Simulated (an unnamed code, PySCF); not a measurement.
C4H8O3 at 6 levels of theory: results, times and hardware

C4H8O3 (SMILES CC(=O)OCCO) has 15 atoms, and is taken here as neutral and with spin multiplicity 1. A run at the CCSD(T)/def2-SVP level (138 basis functions) took 29 s in the unnamed code, on 4 threads of an Arm Neoverse V2.

Neighbour distances: C–O 1.22 to 1.45 Å, C–C 1.50 to 1.53 Å, O–H 0.98 Å, C–H 1.10 to 1.11 Å. Single points, computed with the unnamed code. Each run used 4 threads of an Arm Neoverse V2.

Method   Basis                       Energy (hartree)  Correlation energy (hartree)  HOMO–LUMO gap (eV)  Dipole (D)  Wall time  Notes
PBE0     def2-SVPD (213 functions)   −382.24236        –                             7.37                3.65        4.8 s      also forces
MP2      def2-TZVPP (329 functions)  −382.26029        −1.37653                      –                   –           7.2 s      7 frozen orbitals
CCSD(T)  def2-SVP (138 functions)    −381.62412        −1.18791                      –                   –           29 s       7 frozen orbitals

No ratio to PBE0/def2-SVPD is drawn for MP2/def2-TZVPP or CCSD(T)/def2-SVP, since the runs differ in settings.

Another geometry was used too. Neighbour distances: C–O 1.21 to 1.44 Å, C–C 1.50 to 1.52 Å, O–H 0.97 Å, C–H 1.10 to 1.11 Å. Single points, run with PySCF 2.14.0 (with in-house routines). Settings: ma-def2-SVP (166 functions); density fitting. Each run used 1 thread of an Arm Neoverse V1.

Method        Energy (hartree)  HOMO–LUMO gap (eV)  Dipole (D)
PBE-D3(BJ)    −382.22568        4.61                3.60
ωB97X-D3(BJ)  −382.77740        11.74               3.78

Another geometry was used too. Neighbour distances: C–O 1.20 to 1.43 Å, C–C 1.50 to 1.53 Å, O–H 0.97 Å, C–H 1.09 to 1.10 Å. Single point, run with the unnamed code. Settings: def2-SVP (138 functions); no search from other starts. r²SCAN-D4 took 1.6 s on 4 threads of an Arm Neoverse V2. Result: energy −382.42433 hartree.

The CCSD(T)/def2-SVP run was launched with:
    dft run input.yaml --threads 4 --pin off --max-ram 7830MiB --events-out events.jsonl --progress --plain --runs-dir runs

Times are wall-clock times, each measured once on a shared host, where other jobs can slow it. The times of the unnamed code are those of a development build of December 2026. Unless noted, its times include a search for a lower state from other starts. The results hold for the settings shown, and need not be converged.
